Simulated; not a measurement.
# What PBEsol and HSE06 cost for Si12C12H4

The system is a slab of composition Si12C12H4. A run at the HSE06 level (28 atoms, 4×3×1 k mesh) took 2.4 min, on 7 threads of an Arm Neoverse V2. Every run below took under five minutes.

Starting cell: 28 atoms, edges of 3.081, 4.357 and 32.444 Å, angles of 90°. Relaxation of the atoms, computed with an electronic-structure code. Further output: populations. Settings: plane waves to 420 eV with PAW; a 6×4×1 k mesh; no spin polarisation. PBEsol took 35 s on 7 threads of an Arm Neoverse V2. Result: gap 1.48 eV.

Cell: 28 atoms, edges of 3.081, 4.357 and 32.444 Å, angles of 90°. Its atoms' positions may differ from those above. Single point with forces, populations and analysis of states, run with an electronic-structure code. Settings: plane waves to 420 eV with PAW; a 4×3×1 k mesh; no spin polarisation. HSE06 took 2.4 min on 7 threads of an Arm Neoverse V2. Result: gap 2.48 eV, largest force 0.372 eV/Å.

Each time is the wall time of a single run on a shared host, where other jobs can slow it. The program was a development build of December 2026, and later builds may differ in speed. Gaps lie between the cell's highest filled and lowest empty level on the k mesh. The results hold for the settings shown, and need not be converged.
